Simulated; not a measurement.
# C2H9NOSi2 at 3 levels of theory: results, times and hardware

C2H9NOSi2 (SMILES C[SiH2]N[SiH2]C=O) has 15 atoms, and is taken here as neutral and with spin multiplicity 1. A run at the CCSD(T)/def2-SVP level (137 basis functions) needed 12 s, on 2 threads of an Intel Xeon 6975P-C (Granite Rapids). Every run below took under a minute.

Neighbour distances include: Si–N 1.73 to 1.76 Å, Si–C 1.88 to 1.94 Å, C–O 1.21 Å, Si–H 1.49 to 1.50 Å. Single points, computed with an electronic-structure code. Each one ran with 2 threads of an Intel Xeon 6975P-C (Granite Rapids).
- MP2 (def2-TZVPP, 334 functions; 14 frozen orbitals): 8.7 s; energy −789.32953 hartree, correlation energy −1.02118 hartree
- CCSD(T) (def2-SVP, 137 functions; 14 frozen orbitals): 12 s; energy −788.76460 hartree, correlation energy −0.91393 hartree

No cost ratio is given, since the runs differ in settings.

Another geometry was used too. Neighbour distances include: Si–N 1.71 to 1.76 Å, Si–C 1.90 to 1.91 Å, C–O 1.21 Å, Si–H 1.46 to 1.47 Å. Single point, run with an electronic-structure code. Settings: def2-SVP (137 functions); no search from other starts. r²SCAN-D4 took 1.9 s on 2 threads of an Intel Xeon 6975P-C (Granite Rapids). Result: energy −790.10111 hartree, HOMO–LUMO gap 3.44 eV.

The CCSD(T)/def2-SVP run was launched with `dft run input.yaml --threads 2 --pin off --max-ram 5220MiB --events-out events.jsonl --progress --plain --runs-dir runs`.

Times are wall-clock times, each measured once on a host shared with other jobs, which makes it rough. The program was a development build of December 2026, and later builds may differ in speed. Unless noted, its times include a search for a lower state from other starts. The results hold for the settings shown, and need not be converged.
